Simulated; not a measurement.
# How long does CCSD(T) take for C9H5N?

C9H5N (SMILES C#Cc1cncc(C#C)c1) has 15 atoms, and is taken here as neutral and with spin multiplicity 1. A run at the CCSD(T)/def2-SVP level (165 basis functions) needed 3.5 min, on 2 threads of an Intel Xeon at 2.5 GHz (Skylake/Cascade Lake). Every run below took under five minutes.

Neighbour distances: C–N 1.34 Å, C–C 1.23 to 1.43 Å, C–H 1.08 to 1.10 Å. Single points, computed with an electronic-structure code. Each one ran with 2 threads of an Intel Xeon at 2.5 GHz (Skylake/Cascade Lake).

| Method | Basis | Energy (hartree) | Correlation energy (hartree) | Wall time | Notes |
| --- | --- | --- | --- | --- | --- |
| MP2 | def2-TZVPP (380 functions) | −399.74178 | −1.56772 | 62 s | 10 frozen orbitals |
| CCSD(T) | def2-SVP (165 functions) | −399.13761 | −1.40219 | 3.5 min | 10 frozen orbitals |

No cost ratio is given, since the runs differ in settings.

Another geometry was used too. Neighbour distances: C–N 1.32 Å, C–C 1.20 to 1.41 Å, C–H 1.05 to 1.08 Å. Single point, computed with an electronic-structure code. Settings: def2-SVP (165 functions); no search from other starts. r²SCAN-D4 took 6.9 s on 2 threads of an Intel Xeon at 2.5 GHz (Skylake/Cascade Lake). Result: energy −400.04287 hartree, HOMO–LUMO gap 4.06 eV.

The CCSD(T)/def2-SVP run was launched with `dft run input.yaml --threads 2 --pin off --max-ram 5220MiB --events-out events.jsonl --progress --plain --runs-dir runs`.

Times are wall-clock times, each measured once on a host shared with other jobs, which makes it rough. The times of the program are those of a development build of December 2026. Unless noted, its times include a search for a lower state from other starts. Results belong to these settings; their convergence is not shown here.
